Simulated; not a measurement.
# Timings for Si22NO48: PBE and r²SCAN

The system is a supercell of composition Si22NO48. A run at the r²SCAN level (71 atoms, 1×1×1 k mesh) took 17 s, on 8 threads of an Intel Xeon 6975P-C (Granite Rapids). Every run below took under a minute.

Cell: 71 atoms, edges of 10.042, 10.042 and 11.019 Å, angles of 90°, 90° and 120°, 13.55 Å³ per atom. Single points with forces, run with an electronic-structure code. Settings: a 1×1×1 k mesh; spin-polarised; total moment held. Hardware for each run: 8 threads of an Intel Xeon 6975P-C (Granite Rapids).
- PBE (plane waves to 420 eV with PAW (an earlier set); started from an earlier run): 4.1 s; gap 0.09 eV, largest force 0.030 eV/Å, net moment 3.00 μB
- r²SCAN (plane waves to 500 eV with PAW (an earlier set)): 17 s; gap 0.17 eV, largest force 0.895 eV/Å, net moment 3.00 μB

No ratio is drawn from the two times, since the runs differ in settings.

The r²SCAN run was launched with `dft run input.yaml --threads 8 --pin off --max-ram 19783MiB --backend cpu --events-out ev --progress --plain --runs-dir out`.

Times are wall-clock times, each measured once on a shared host, where other jobs can slow it. The times of the program are those of a development build of December 2026. With spin, its times can include a search for a lower state. Gaps lie between the cell's highest filled and lowest empty level on the k mesh. The 1×1×1 mesh is coarse, and a denser one would cost more. Results belong to these settings; their convergence is not shown here.
